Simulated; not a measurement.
# Timings for C2H10N3Y: BLYP, CCSD(T) and more

C2H10N3Y has 16 atoms, and is taken here as neutral and with spin multiplicity 1. A run at the CCSD(T)/def2-SVP level (151 basis functions) needed 51 s, on 4 threads of an Arm Neoverse V2. Every run below took under a minute.

Neighbour distances include: Y–N 2.15 Å, Y–C 3.19 Å, C–N 1.44 Å, N–H 1.01 Å. Single points, computed with an electronic-structure code. Settings: core potential. Each one ran with 4 threads of an Arm Neoverse V2.

| Method | Basis | Energy (hartree) | Correlation energy (hartree) | HOMO–LUMO gap (eV) | Dipole (D) | Wall time | Notes |
| --- | --- | --- | --- | --- | --- | --- | --- |
| BLYP-D4 | def2-TZVPP (351 functions) | −284.89381 | – | 2.47 | – | 4.8 s |  |
| revPBE-D4 | def2-TZVPP (351 functions) | −284.99229 | – | 2.65 | – | 4.3 s |  |
| B97M-V | def2-TZVPP (351 functions) | −284.98921 | – | 2.92 | – | 22 s |  |
| r²SCAN-D4 | def2-TZVPP (351 functions) | −284.88006 | – | 3.18 | 0.22 | 10 s | also forces |
| HSE06-D4 | def2-TZVPP (351 functions) | −284.69400 | – | 3.74 | – | 7.0 s |  |
| LC-ωPBE | def2-TZVPP (351 functions) | −284.87453 | – | 8.97 | – | 5.5 s |  |
| PBE0-D4 | def2-TZVPP (351 functions) | −284.70969 | – | 4.50 | – | 6.5 s |  |
| B2PLYP | def2-TZVPP (351 functions) | −284.71857 | – | – | – | 15 s | 5 frozen orbitals |
| MP2 | def2-TZVPP (351 functions) | −284.25593 | −1.27323 | – | – | 9.0 s | 5 frozen orbitals |
| RPA@PBE | def2-TZVPP (351 functions) | −284.94605 | −2.03502 | – | – | 16 s | 5 frozen orbitals |
| CCSD(T) | def2-SVP (151 functions) | −283.77528 | −1.08819 | – | – | 51 s | 5 frozen orbitals |

With matching settings and hardware, B2PLYP/def2-TZVPP took about 3.1 times as long as BLYP-D4/def2-TZVPP, MP2/def2-TZVPP about 1.9 times and RPA@PBE/def2-TZVPP about 3.4 times. No ratio to BLYP-D4/def2-TZVPP is drawn for r²SCAN-D4/def2-TZVPP or CCSD(T)/def2-SVP, since the runs differ in settings.

The CCSD(T)/def2-SVP run was launched with `dft run in.yaml --threads 4 --pin off --events-out ev --progress --plain --max-ram 11315MiB`.

Each time is the wall time of a single run on a shared host, where other jobs can slow it. The times of the program are those of a development build of December 2026. Unless noted, its times include a search for a lower state from other starts. Results belong to these settings; their convergence is not shown here.
